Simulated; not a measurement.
The cost of calculations on CHGaP

CHGaP has 4 atoms, and is taken here with a charge of +1 and with spin multiplicity 3, which need not be its ground state. A run at the CCSDT(Q)/cc-pVDZ level (64 basis functions) needed 3.0 min, on 1 thread of an Arm Neoverse V2. Every run below took under five minutes.

Neighbour distances: Ga–C 1.89 Å, C–P 1.70 Å, Ga–H 1.57 Å. Single points, computed with an electronic-structure code. Settings: cc-pVDZ (64 functions). Each run used 1 thread of an Arm Neoverse V2.

Method    Energy (hartree)  Correlation energy (hartree)  Wall time  Notes
BLYP      −2304.50648       –                             7.0 s      unrestricted
PBE       −2303.93966       –                             7.0 s      unrestricted
r²SCAN    −2304.37464       –                             16 s       unrestricted; also forces
HF        −2302.01156       –                             13 s       unrestricted
B3LYP     −2304.50359       –                             6.5 s      unrestricted
r²SCANh   −2304.35813       –                             11 s       unrestricted
ωB97M-V   −2304.29265       –                             27 s       unrestricted; also forces
B2PLYP    −2303.84902       –                             15 s       20 frozen orbitals; unrestricted
MP2       −2302.24899       −0.25008                      14 s       20 frozen orbitals; restricted open-shell; also forces
RPA@PBE   −2302.41946       −0.45549                      11 s       20 frozen orbitals; unrestricted
CCSD(T)   −2302.29868       −0.29976                      34 s       20 frozen orbitals; restricted open-shell; also forces
CCSDT(Q)  −2302.30420       −0.29269                      3.0 min    20 frozen orbitals; unrestricted

No ratio to PBE is drawn for the higher levels, because of different settings or searches for a lower state. ⟨S²⟩ of the unrestricted determinant reaches 2.43, against 2.00 for a pure spin state. MP2 gives 83 % of the correlation energy of CCSD(T). The T1 diagnostic reaches 0.081, so coupled cluster is less dependable here than usual.

The CCSDT(Q) run was launched with:
    dft run in.yaml --threads 1 --pin off --events-out ev --progress --plain --max-ram 2393MiB

Each time is the wall time of a single run on a shared host, where other jobs can slow it. The times of the program are those of a development build of December 2026. Unless noted, its times include a search for a lower state from other starts. The results hold for the settings shown, and need not be converged.
